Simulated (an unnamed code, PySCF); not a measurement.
# The cost of calculations on C4H5BF2O2

C4H5BF2O2 (SMILES CC(=O)OC=CB(F)F) has 14 atoms, and is taken here as neutral and with spin multiplicity 1. A run at the CCSD(T)/def2-SVP level (151 basis functions) took 61 s in the unnamed code, on 4 threads of an Arm Neoverse V1.

Neighbour distances include: C–O 1.20 to 1.38 Å, B–F 1.32 to 1.33 Å, C–C 1.34 to 1.50 Å, B–C 1.54 Å. Single points, run with the unnamed code. Each run used 4 threads of an Arm Neoverse V1.
- MP2 (def2-TZVPP, 349 functions; 9 frozen orbitals): 11 s; energy −529.71442 hartree, correlation energy −1.68121 hartree
- CCSD(T) (def2-SVP, 151 functions; 9 frozen orbitals): 61 s; energy −528.81404 hartree, correlation energy −1.41358 hartree

No cost ratio is given, since the runs differ in settings.

Another geometry was used too. Neighbour distances include: C–O 1.20 to 1.36 Å, B–F 1.32 Å, C–C 1.34 to 1.50 Å, B–C 1.54 Å. NMR calculation with field gradients, computed with PySCF 2.14.0 (with in-house routines). Settings: pcSseg-1 (178 functions); density fitting; PBE0. Result: mean C shielding 71.8 ppm, mean H shielding 27.66 ppm, HOMO–LUMO gap 6.41 eV.

Another geometry was used too. Neighbour distances include: C–O 1.20 to 1.36 Å, B–F 1.32 Å, C–C 1.34 to 1.50 Å, B–C 1.55 Å. Single point, computed with the unnamed code. Settings: def2-SVP (151 functions); no search from other starts. r²SCAN-D4 took 2.1 s on 4 threads of an Arm Neoverse V1. Result: energy −529.88404 hartree.

The CCSD(T)/def2-SVP run was launched with `dft run input.yaml --threads 4 --pin off --max-ram 7830MiB --events-out events.jsonl --progress --plain --runs-dir runs`.

Each time is the wall time of a single run on a host shared with other jobs, which makes it rough. The unnamed code was a development build of December 2026, and later builds may differ in speed. Unless noted, its times include a search for a lower state from other starts. The results hold for the settings shown, and need not be converged.
